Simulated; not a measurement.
# Ag2I: results and run times by method

Ag2I has 3 atoms, and is taken here with a charge of +1 and with spin multiplicity 1. A run at the CCSD(T)/def2-TZVPP level (162 basis functions) took 27 s, on 4 threads of an Arm Neoverse N1, building on an earlier run. Every run below took under a minute.

Neighbour distances: Ag–I 2.63 Å. Single points, computed with an electronic-structure code. Settings: no search from other starts. Each one ran with 4 threads of an Arm Neoverse N1.

| Method | Basis | Energy (hartree) | Correlation energy (hartree) | HOMO–LUMO gap (eV) | Wall time | Notes |
| --- | --- | --- | --- | --- | --- | --- |
| PBE-D4 | def2-TZVP (130 functions) | −591.52780 | – | 2.59 | 2.0 s | core potential; started from an earlier run |
| B97M-V | def2-TZVP (130 functions) | −591.47782 | – | 2.96 | 8.5 s | core potential; started from an earlier run |
| r²SCAN-D4 | def2-TZVP (130 functions) | −591.72560 | – | 3.06 | 3.9 s | core potential; started from an earlier run |
| HF | STO-3G (81 functions) | −17143.68392 | – | 9.86 | 1.8 s |  |
| PBE0-D4 | def2-TZVP (130 functions) | −591.52514 | – | 4.55 | 3.9 s | core potential; started from an earlier run; also forces |
| r²SCAN0-D4 | def2-TZVP (130 functions) | −591.62962 | – | 4.85 | 4.7 s | core potential; started from an earlier run |
| r²SCANh-D4 | def2-TZVP (130 functions) | −591.68658 | – | 3.78 | 4.4 s | core potential; started from an earlier run |
| B2PLYP | def2-TZVP (130 functions) | −591.06163 | – | – | 4.7 s | 4 frozen orbitals; core potential; started from an earlier run |
| MP2 | def2-TZVP (130 functions) | −590.18739 | −1.40693 | – | 2.1 s | 4 frozen orbitals; core potential; started from an earlier run |
| RPA@PBE | def2-TZVP (130 functions) | −590.51628 | −1.79037 | – | 4.9 s | 4 frozen orbitals; core potential; started from an earlier run |
| CCSD(T) | def2-TZVPP (162 functions) | −590.52794 | −1.74670 | – | 27 s | 4 frozen orbitals; core potential; started from an earlier run |

No ratio to PBE-D4/def2-TZVP is drawn for the higher levels, because of different settings or a start from an earlier run.

The CCSD(T)/def2-TZVPP run was launched with `dft run in.yaml --threads 4 --pin off --events-out ev --progress --plain --max-ram 3916MiB`.

Each time is the wall time of a single run on a shared host, where other jobs can slow it. The program was a development build of December 2026, and later builds may differ in speed. Results belong to these settings; their convergence is not shown here.
